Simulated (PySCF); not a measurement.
# CuSiPH3F3 at 4 levels of theory: results, times and hardware

CuSiPH3F3 (SMILES F[P](F)(F)->[Cu][SiH3]) has 9 atoms, and is taken here as neutral and with spin multiplicity 1. A run at the B3LYP/6-31G* level (128 basis functions) needed 2.2 min in PySCF, on 1 thread of an Intel Xeon at 2.7 GHz.

Neighbour distances: Cu–P 2.24 Å, Cu–Si 2.34 Å, P–F 1.58 Å, Si–H 1.48 to 1.49 Å. Single points with forces, computed with PySCF 2.14.0. Each run used 1 thread of an Intel Xeon at 2.7 GHz.
- r²SCAN (6-31G, 86 functions): 2.2 min; energy −2572.02215 hartree, HOMO–LUMO gap 2.49 eV, dipole 1.85 D
- HF (def2-SVP, 124 functions): 27 s; energy −2568.05047 hartree, HOMO–LUMO gap 10.13 eV, dipole 5.05 D
- B3LYP (6-31G*, 128 functions; Cartesian functions): 2.2 min; energy −2572.50489 hartree, HOMO–LUMO gap 4.35 eV, dipole 3.44 D
- PBE0 (def2-SVP, 124 functions): 87 s; energy −2571.32687 hartree, HOMO–LUMO gap 4.80 eV, dipole 4.05 D

At the same numerical settings on the same kind of machine, PBE0/def2-SVP took about 3.3 times as long as HF/def2-SVP. No ratio to HF/def2-SVP is drawn for B3LYP/6-31G*, since the runs differ in settings.

The B3LYP/6-31G* run was launched with `OMP_NUM_THREADS=1 python calc.py`.

Times are wall-clock times, each measured once on a host shared with other jobs, which makes it rough. Results belong to these settings; their convergence is not shown here.
